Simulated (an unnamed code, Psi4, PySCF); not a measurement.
# C5H10O: results and run times by method

C5H10O (SMILES C1CCOCC1) has 16 atoms, and is taken here as neutral and with spin multiplicity 1. A run at the CCSD(T)/def2-TZVPP level (326 basis functions) finished in 13 s in the unnamed code, on one NVIDIA H100 GPU and 2 threads of an AMD EPYC 7R13 (Zen 3).

Neighbour distances: C–O 1.41 Å, C–C 1.52 to 1.53 Å, C–H 1.09 to 1.10 Å. Single points, run with the unnamed code.

| Method | Basis | Energy (hartree) | Correlation energy (hartree) | HOMO–LUMO gap (eV) | Dipole (D) | Wall time | Hardware | Notes |
| --- | --- | --- | --- | --- | --- | --- | --- | --- |
| BLYP-D4 | def2-TZVPP (326 functions) | −271.75988 | – | 5.78 | – | 2.7 s | 1 × NVIDIA H100 + 2 threads, AMD EPYC 7R13 (Zen 3) |  |
| revPBE-D4 | def2-TZVPP (326 functions) | −271.81754 | – | 5.89 | – | 2.3 s | 1 × NVIDIA H100 + 2 threads, AMD EPYC 7R13 (Zen 3) |  |
| B97M-V | def2-TZVPP (326 functions) | −271.84819 | – | 6.48 | – | 4.2 s | 1 × NVIDIA H100 + 2 threads, AMD EPYC 7R13 (Zen 3) |  |
| r²SCAN-D4 | def2-TZVPP (326 functions) | −271.70696 | – | 6.84 | 1.40 | 4.0 s | 1 × NVIDIA H100 + 2 threads, AMD EPYC 7R13 (Zen 3) | also forces |
| HF | def2-mTZVPP (169 functions) | −270.09543 | – | – | 1.64 | 3.7 s | 2 threads, AMD EPYC 7R13 (Zen 3) | no search from other starts; also forces |
| CAM-B3LYP-D4 | def2-TZVPP (326 functions) | −271.73699 | – | 10.43 | – | 3.5 s | 1 × NVIDIA H100 + 2 threads, AMD EPYC 7R13 (Zen 3) |  |
| HSE06-D4 | def2-TZVPP (326 functions) | −271.53818 | – | 7.43 | – | 4.8 s | 1 × NVIDIA H100 + 2 threads, AMD EPYC 7R13 (Zen 3) |  |
| PBE0-D4 | def2-TZVPP (326 functions) | −271.55474 | – | 8.20 | – | 3.5 s | 1 × NVIDIA H100 + 2 threads, AMD EPYC 7R13 (Zen 3) |  |
| PBE-QIDH | def2-TZVPP (326 functions) | −271.50930 | – | – | – | 4.6 s | 1 × NVIDIA H100 + 2 threads, AMD EPYC 7R13 (Zen 3) | 6 frozen orbitals |
| MP2 | def2-QZVPP (642 functions) | −271.29116 | −1.16635 | – | – | 6.0 s | 1 × NVIDIA H100 + 2 threads, AMD EPYC 7R13 (Zen 3) | 6 frozen orbitals |
| RPA@PBE | def2-TZVPP (326 functions) | −271.84432 | −1.79235 | – | – | 2.8 s | 1 × NVIDIA H100 + 2 threads, AMD EPYC 7R13 (Zen 3) | 6 frozen orbitals |
| CCSD(T) | def2-TZVPP (326 functions) | −271.30307 | −1.19074 | – | – | 13 s | 1 × NVIDIA H100 + 2 threads, AMD EPYC 7R13 (Zen 3) | 6 frozen orbitals |

No ratio to BLYP-D4/def2-TZVPP is drawn for the higher levels, because of different settings or a GPU on a shared host.

Another geometry was used too. Neighbour distances: C–O 1.41 Å, C–C 1.52 Å, C–H 1.09 to 1.10 Å. Single points, run with Psi4 1.11.

| Method | Basis | Energy (hartree) | Correlation energy (hartree) | HOMO–LUMO gap (eV) | Dipole (D) | Hardware | Notes |
| --- | --- | --- | --- | --- | --- | --- | --- |
| PBE | 6-31G* (104 functions) | −271.40346 | – | 7.10 | 1.28 | 1 thread, Intel Xeon Platinum 8259CL (Cascade Lake) |  |
| r²SCAN | 6-31G* (104 functions) | −271.59638 | – | 7.93 | 1.36 | 1 thread, Intel Xeon 6975P-C (Granite Rapids) |  |
| HF | 6-31G* (104 functions) | −270.01556 | – | 17.12 | 1.63 | 1 thread, Intel Xeon Platinum 8259CL (Cascade Lake) | also forces |
| B3LYP | 6-31G* (110 functions) | −271.76990 | – | 9.08 | 1.38 | 1 thread, Intel Xeon Platinum 8559C (Emerald Rapids) | Cartesian functions; also forces |
| B2PLYP | 6-31G* (104 functions) | −271.44050 | – | – | – | 1 thread, Intel Xeon Platinum 8259CL (Cascade Lake) | 6 frozen orbitals; density fitting for correlation |
| MP2 | 6-31G* (104 functions) | −270.83409 | −0.81854 | – | – | 1 thread, Intel Xeon Platinum 8259CL (Cascade Lake) | 6 frozen orbitals |

No ratio to PBE is drawn for the higher levels, since the runs differ in hardware or settings.

Another geometry was used too. Neighbour distances: C–O 1.41 Å, C–C 1.53 to 1.54 Å, C–H 1.09 to 1.10 Å. Single points, run with PySCF 2.14.0. Settings: 6-31G* (104 functions). Hardware for each run: 1 thread of an Intel Xeon at 2.7 GHz.

| Method | Energy (hartree) | Correlation energy (hartree) | HOMO–LUMO gap (eV) | Dipole (D) | Notes |
| --- | --- | --- | --- | --- | --- |
| PBE | −271.39361 | – | 6.70 | 1.26 |  |
| r²SCAN | −271.58645 | – | 7.49 | 1.33 |  |
| PBE0 | −271.43725 | – | 9.29 | 1.38 |  |
| B2PLYP | −271.43077 | – | – | – | 6 frozen orbitals |
| CCSD(T) | −270.91047 | −0.90471 | – | – | 6 frozen orbitals |

The CCSD(T)/def2-TZVPP run was launched with `dft run in.yaml --threads 2 --pin off --events-out ev --progress --plain --max-ram 22528MiB --backend cuda --devices 0, --max-vram 18GiB`.

Times are wall-clock times, each measured once on a host shared with other jobs, which makes it rough. Other jobs may have used the GPU too. The unnamed code was a development build of December 2026, and later builds may differ in speed. Unless noted, its times include a search for a lower state from other starts. The results hold for the settings shown, and need not be converged.
